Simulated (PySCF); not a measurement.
# Timings for C5H5FO: B97-D, HSE06 and more

C5H5FO (SMILES CC(=O)C1=CC1F) has 12 atoms, and is taken here as neutral and with spin multiplicity 1. An NMR calculation at the HSE06/pcSseg-1 level (144 basis functions) finished in 15 s in PySCF, on 1 thread of an Arm Neoverse V2.

Neighbour distances: C–F 1.38 Å, C–O 1.21 Å, C–C 1.32 to 1.50 Å, C–H 1.06 to 1.09 Å. NMR calculations, computed with PySCF 2.14.0 (with in-house routines). Settings: density fitting. Hardware for each run: 1 thread of an Arm Neoverse V2.
- B97-D (cc-pVDZ, 123 functions): 14 s; mean C shielding 87.3 ppm, mean H shielding 27.85 ppm, HOMO–LUMO gap 3.12 eV
- HSE06 (pcSseg-1, 144 functions; continuum solvent, acetonitrile; also field gradients): 15 s; mean C shielding 68.6 ppm, mean H shielding 27.25 ppm, HOMO–LUMO gap 5.03 eV
- PBE0 (pcSseg-1, 144 functions): 9.2 s; mean C shielding 71.6 ppm, mean H shielding 27.50 ppm, HOMO–LUMO gap 5.67 eV

No ratio to B97-D/cc-pVDZ is drawn for HSE06/pcSseg-1 or PBE0/pcSseg-1, since the runs differ in settings.

Each time is the wall time of a single run on a shared host, where other jobs can slow it. Results belong to these settings; their convergence is not shown here.
